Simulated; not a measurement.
# The cost of calculations on CH4BN

CH4BN has 7 atoms, and is taken here as neutral and with spin multiplicity 1. A run at the CCSD(T)/def2-TZVPP level (149 basis functions) took 6.0 s, on 2 threads of an Arm Neoverse V1. Every run below took under ten seconds.

Neighbour distances include: C–N 1.50 Å, B–N 1.60 Å, B–C 1.37 Å, N–H 1.01 Å. Single points, run with an electronic-structure code. Settings: def2-TZVPP (149 functions). Each run used 2 threads of an Arm Neoverse V1.
- PBE-D4: 1.2 s; energy −119.92515 hartree
- r²SCAN-D4: 2.3 s; energy −120.00900 hartree
- B3LYP-D4: 1.4 s; energy −120.09830 hartree
- PBE0-D4: 1.5 s; energy −119.93704 hartree, HOMO–LUMO gap 6.57 eV
- ωB97M-V: 4.8 s; energy −120.02867 hartree
- CCSD(T) (3 frozen orbitals): 6.0 s; energy −119.81728 hartree, correlation energy −0.52553 hartree

At the same numerical settings on the same kind of machine, r²SCAN-D4 took about 1.9 times as long as PBE-D4, ωB97M-V about 4.0 times and CCSD(T) about 5.0 times.

The CCSD(T) run was launched with `dft run in.yaml --threads 2 --pin off --events-out ev --progress --plain --max-ram 4352MiB`.

Each time is the wall time of a single run on a shared host, where other jobs can slow it. The program was a development build of December 2026, and later builds may differ in speed. Unless noted, its times include a search for a lower state from other starts. Results belong to these settings; their convergence is not shown here.
